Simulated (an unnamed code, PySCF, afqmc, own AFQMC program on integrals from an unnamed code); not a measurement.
How long does CCSD(T) take for C2H6GeO2?

C2H6GeO2 has 11 atoms, and is taken here as neutral and with spin multiplicity 3, which need not be its ground state. A run at the CCSD(T)/def2-TZVPP level (256 basis functions) finished in 23 s in the unnamed code, on one NVIDIA H100 GPU and 1 thread of an AMD EPYC 7R13 (Zen 3).

Neighbour distances include: Ge–O 1.84 Å, C–O 1.21 to 1.33 Å, C–C 1.50 Å, Ge–H 1.53 Å. The geometry need not be a minimum. Single points, computed with the unnamed code. Settings: unrestricted. Each one ran with one NVIDIA H100 GPU and 1 thread of an AMD EPYC 7R13 (Zen 3).

Method   Basis                       Energy (hartree)  Correlation energy (hartree)  Wall time  Notes
PBE      def2-TZVP (208 functions)   −2306.62213       –                             15 s
r²SCAN   def2-TZVP (208 functions)   −2307.07903       –                             14 s
B3LYP    def2-TZVP (208 functions)   −2307.25468       –                             8.0 s
PBE0     def2-TZVP (208 functions)   −2306.68509       –                             11 s
ωB97M-V  def2-TZVP (208 functions)   −2306.99248       –                             21 s
B2PLYP   def2-TZVP (208 functions)   −2306.60771       –                             14 s       18 frozen orbitals
MP2      def2-QZVPP (497 functions)  −2305.26539       −0.92421                      9.5 s      18 frozen orbitals
CCSD(T)  def2-TZVPP (256 functions)  −2305.23262       −0.94488                      23 s       18 frozen orbitals

No ratio to PBE/def2-TZVP is drawn for the higher levels, because of different settings or searches for a lower state.

The geometry is the same as above. Single point, computed with afqmc (an in-house AFQMC program). Settings: def2-SVP (118 functions); unrestricted; 30 correlated electrons; integrals made beforehand. AFQMC/CISD (phaseless, with the CISD trial state; statistical error 0.43 millihartree) result: energy −2304.50946 hartree.

Another geometry was used too. Neighbour distances include: Ge–O 1.83 Å, C–O 1.21 to 1.33 Å, C–C 1.50 Å, Ge–H 1.53 Å. Single points, run with PySCF 2.14.0. Settings: 6-31G* (100 functions); unrestricted. Each one ran with 1 thread of an Arm Neoverse V1.

Method  Energy (hartree)  Dipole (D)
PBE     −2306.22646       0.62
r²SCAN  −2306.67503       0.72
PBE0    −2306.29408       0.80

The CCSD(T)/def2-TZVPP run was launched with:
    dft run in.yaml --threads 1 --pin off --events-out ev --progress --plain --max-ram 16896MiB --backend cuda --devices 0, --max-vram 18GiB

Each time is the wall time of a single run on a shared host, where other jobs can slow it. Other jobs may have used the GPU too. The unnamed code was a development build of December 2026, and later builds may differ in speed. Unless noted, its times include a search for a lower state from other starts. The results hold for the settings shown, and need not be converged.
